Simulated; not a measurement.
# How long does HSE06 take for B32P31O?

The system is a supercell of composition B32P31O with a charge of +1 per cell. A run at the HSE06 level (64 atoms, 1×1×1 shifted k mesh) took 8.8 s, on one NVIDIA GB200 GPU and 8 threads of an Arm Neoverse V2. Every run below took under ten seconds.

Cell: 64 atoms, edges of 9.040 Å, angles of 90°, 11.54 Å³ per atom. Single point with forces, populations and analysis of states, run with an electronic-structure code. Settings: plane waves to 420 eV with PAW; a 1×1×1 shifted k mesh; no spin polarisation; symmetry off. HSE06 took 8.8 s on one NVIDIA GB200 GPU and 8 threads of an Arm Neoverse V2. Result: gap 2.06 eV, largest force 0.152 eV/Å.

Starting cell: 64 atoms, edges of 9.040 Å, angles of 90°, 11.54 Å³ per atom. Its atoms' positions may differ from those above. Relaxation of the atoms, computed with an electronic-structure code. Further output: populations. Settings: plane waves to 420 eV with PAW; a 1×1×1 shifted k mesh; no spin polarisation; symmetry off. PBEsol took 4.1 s on one NVIDIA GB200 GPU and 8 threads of an Arm Neoverse V2. Result: gap 1.15 eV.

The HSE06 run was launched with `dft run in.yaml --threads 8 --pin off --max-ram 118750MiB --runs-dir r --events-out ev --progress --plain --backend cuda --devices 0, --max-vram 170GiB`.

Times are wall-clock times, each measured once on a shared host, where other jobs can slow it. Other jobs may have used the GPU too. The times of the program are those of a development build of December 2026. Gaps lie between the cell's highest filled and lowest empty level on the k mesh. Results belong to these settings; their convergence is not shown here.
